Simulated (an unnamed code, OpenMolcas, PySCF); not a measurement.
How long does CCSD(T) take for GeH2Cl?

GeH2Cl has 4 atoms, and is taken here with a charge of +1 and with spin multiplicity 1. A run at the CCSD(T)/def2-TZVPP level (118 basis functions) took 33 s in the unnamed code, on 1 thread of an Arm Neoverse V2.

Neighbour distances: Ge–Cl 2.16 Å, Ge–H 1.55 Å. Single points, run with the unnamed code.

Method    Basis                       Energy (hartree)  Correlation energy (hartree)  Wall time  Hardware                   Notes
BLYP      STO-3G (29 functions)       −2509.00698       –                             1.7 s      1 thread, Arm Neoverse V1
PBE       STO-3G (29 functions)       −2508.56555       –                             1.4 s      1 thread, Arm Neoverse V1
r²SCAN    STO-3G (29 functions)       −2509.21556       –                             3.6 s      1 thread, Arm Neoverse V1
HF        STO-3G (29 functions)       −2507.24659       –                             0.22 s     1 thread, Arm Neoverse V1
B3LYP     STO-3G (29 functions)       −2509.13642       –                             1.6 s      1 thread, Arm Neoverse V1
HSE06     STO-3G (29 functions)       −2508.79428       –                             1.7 s      1 thread, Arm Neoverse V1
ωB97M-V   STO-3G (29 functions)       −2509.27488       –                             21 s       1 thread, Arm Neoverse V1
B2PLYP    STO-3G (29 functions)       −2508.66881       –                             2.2 s      1 thread, Arm Neoverse V1  14 frozen orbitals
MP2       STO-3G (29 functions)       −2507.29552       −0.04892                      0.26 s     1 thread, Arm Neoverse V1  14 frozen orbitals
RPA@PBE   STO-3G (29 functions)       −2507.34303       −0.16012                      3.3 s      1 thread, Arm Neoverse V1  14 frozen orbitals
CCSD(T)   STO-3G (29 functions)       −2507.31945       −0.07286                      0.34 s     1 thread, Arm Neoverse V1  14 frozen orbitals
CCSD(T)   def2-TZVPP (118 functions)  −2536.19527       −0.46414                      33 s       1 thread, Arm Neoverse V2  14 frozen orbitals
CCSDT     STO-3G (29 functions)       −2507.32036       −0.07376                      0.60 s     1 thread, Arm Neoverse V1  14 frozen orbitals
CCSDT(Q)  STO-3G (29 functions)       −2507.32046       −0.07387                      0.66 s     1 thread, Arm Neoverse V1  14 frozen orbitals
CCSDTQ    STO-3G (29 functions)       −2507.32033       −0.07374                      15 s       1 thread, Arm Neoverse V1  14 frozen orbitals
full CI   STO-3G (29 functions)       −2507.32031       –                             6.9 s      1 thread, Arm Neoverse V1  14 frozen orbitals

On like hardware and at like settings, ωB97M-V/STO-3G took about 16 times as long as PBE/STO-3G, B2PLYP/STO-3G about 1.6 times and full CI/STO-3G about 5.1 times. No ratio to PBE/STO-3G is drawn for some of the others, because of different hardware or settings, searches for a lower state or a very short run. CCSDTQ/STO-3G lies 0.88 millihartree below CCSD(T)/STO-3G.

The geometry is the same as above. Single points, run with PySCF 2.14.0. Settings: STO-3G (29 functions). Each run used 1 thread of an Arm Neoverse V2.

Method   Energy (hartree)  Correlation energy (hartree)  HOMO–LUMO gap (eV)  Notes
PBE      −2508.56555       –                             1.04
r²SCAN   −2509.21557       –                             1.56
B3LYP    −2509.13642       –                             3.33
B2PLYP   −2508.66881       –                             –                   14 frozen orbitals
MP2      −2507.29552       −0.04892                      –                   14 frozen orbitals
CISD     −2507.31433       −0.06774                      –                   14 frozen orbitals
CCSD(T)  −2507.31945       −0.07286                      –                   14 frozen orbitals
CCSDT    −2507.32036       −0.07376                      –                   14 frozen orbitals

CCSDT lies 0.91 millihartree below CCSD(T).

The geometry is the same as above. Single points, computed with OpenMolcas 26.06. Settings: def2-TZVPP (118 functions). Each run used 1 thread of an AMD EPYC 7R43 (Zen 3).

Method   Energy (hartree)  Correlation energy (hartree)  HOMO–LUMO gap (eV)  Notes
PBE      −2537.58303       –                             1.94
r²SCAN   −2538.04104       –                             2.28
HF       −2535.73114       –                             10.37
PBE0     −2537.66820       –                             4.04
B2PLYP   −2537.58432       –                             –                   14 frozen orbitals
MP2      −2536.15121       −0.42008                      –                   14 frozen orbitals
CCSD(T)  −2536.19527       −0.46414                      –                   14 frozen orbitals; Cholesky decomposition

Neighbour distances at the start: Ge–Cl 2.02 Å, Ge–H 1.54 Å. Geometry optimisations, computed with the unnamed code.

Method   Basis                     Energy (hartree)  Wall time  Hardware                                                Notes
r²SCAN   def2-SVP (60 functions)   −2537.65801       6.2 s      1 thread, Arm Neoverse V1                               no search from other starts
PBE0-D4  def2-TZVP (97 functions)  −2537.70545       4.0 s      2 threads, Intel Xeon Platinum 8488C (Sapphire Rapids)

No cost ratio is given, since the runs differ in hardware and settings.

The CCSD(T)/def2-TZVPP (unnamed code) run was launched with:
    dft run in.yaml --threads 1 --pin off --max-ram 3480MiB --events-out events.jsonl --progress --plain --runs-dir runs

Each time is the wall time of a single run on a host shared with other jobs, which makes it rough. The unnamed code was a development build of December 2026, and later builds may differ in speed. Unless noted, its times include a search for a lower state from other starts. Results belong to these settings; their convergence is not shown here.
